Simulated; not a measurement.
C3H6ClNSi at 3 levels of theory: results, times and hardware

C3H6ClNSi (SMILES N#CC[SiH2]CCl) has 12 atoms, and is taken here as neutral and with spin multiplicity 1. A run at the CCSD(T)/def2-SVP level (122 basis functions) needed 20 s, on 2 threads of an Arm Neoverse V2. Every run below took under a minute.

Neighbour distances include: C–Cl 1.81 Å, Si–C 1.90 to 1.91 Å, C–N 1.16 Å, C–C 1.45 Å. Single points, run with an electronic-structure code. Hardware for each run: 2 threads of an Arm Neoverse V2.

Method   Basis                       Energy (hartree)  Correlation energy (hartree)  Wall time  Notes
MP2      def2-TZVPP (292 functions)  −921.06201        −0.99217                      12 s       14 frozen orbitals
CCSD(T)  def2-SVP (122 functions)    −920.48805        −0.87637                      20 s       14 frozen orbitals

No ratio is drawn from the two times, since the runs differ in settings.

Another geometry was used too. Neighbour distances include: C–Cl 1.79 Å, Si–C 1.91 to 1.92 Å, C–N 1.14 Å, C–C 1.43 Å. Single point, run with an electronic-structure code. Settings: def2-SVP (122 functions); no search from other starts. r²SCAN-D4 took 2.9 s on 2 threads of an Arm Neoverse V2. Result: energy −921.83805 hartree, HOMO–LUMO gap 6.68 eV.

The CCSD(T)/def2-SVP run was launched with:
    dft run input.yaml --threads 2 --pin off --max-ram 5220MiB --events-out events.jsonl --progress --plain --runs-dir runs

Times are wall-clock times, each measured once on a shared host, where other jobs can slow it. The times of the program are those of a development build of December 2026. Unless noted, its times include a search for a lower state from other starts. The results hold for the settings shown, and need not be converged.
